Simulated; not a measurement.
# How long does r²SCANh take for CH5NO3W?

CH5NO3W has 11 atoms, and is taken here with a charge of −1 and with spin multiplicity 2. A run at the r²SCANh-D3(BJ)/def2-mTZVP level (161 basis functions) finished in 9.5 s, on 4 threads of an Arm Neoverse V2. Every run below took under five minutes.

Neighbour distances include: W–O 1.71 to 1.90 Å, W–N 1.75 Å, C–N 1.42 Å, O–H 0.96 Å. Single points, run with an electronic-structure code. Settings: unrestricted; core potential. Each run used 4 threads of an Arm Neoverse V2.

| Method | Basis | Energy (hartree) | Wall time | Notes |
| --- | --- | --- | --- | --- |
| B97M-V | def2-TZVP (225 functions) | −388.84202 | 2.7 min |  |
| r²SCANh-D3(BJ) | def2-mTZVP (161 functions) | −388.68877 | 9.5 s | no search from other starts; also forces |

No ratio is drawn from the two times, since the runs differ in settings.

The r²SCANh-D3(BJ)/def2-mTZVP run was launched with `dft run in.yaml --threads 4 --pin off --events-out ev --progress --plain --max-ram 11315MiB`.

Each time is the wall time of a single run on a shared host, where other jobs can slow it. The program was a development build of December 2026, and later builds may differ in speed. Unless noted, its times include a search for a lower state from other starts. The results hold for the settings shown, and need not be converged.
